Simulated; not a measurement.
# What PBE and r²SCAN cost for Y3ScRu4

The system is a crystal of composition Y3ScRu4. A run at the r²SCAN level (8 atoms, 8×8×8 k mesh) needed 37 s, on 1 thread of an Arm Neoverse V1. Every run below took under a minute.

Cell: 8 atoms, space group Im-3m, edges of 5.818 Å, angles of 109.5°, 18.95 Å³ per atom. Single points with forces and stress, computed with an electronic-structure code. Settings: no spin polarisation. Hardware for each run: 1 thread of an Arm Neoverse V1.

| Method | Basis | k mesh | Gap (eV) | Pressure (GPa) | Wall time |
| --- | --- | --- | --- | --- | --- |
| PBE | PAW, 420 eV | 6×6×6 | none | 0.2 | 8.4 s |
| r²SCAN | PAW, 500 eV | 8×8×8 | none | −1.7 | 37 s |

No cost ratio is given, since the runs differ in settings.

The r²SCAN run was launched with `dft run input.yaml --threads 1 --pin off --max-ram 2560MiB --backend cpu --events-out ev --progress --plain --runs-dir out`.

Times are wall-clock times, each measured once on a shared host, where other jobs can slow it. The program was a development build of December 2026, and later builds may differ in speed. The results hold for the settings shown, and need not be converged.
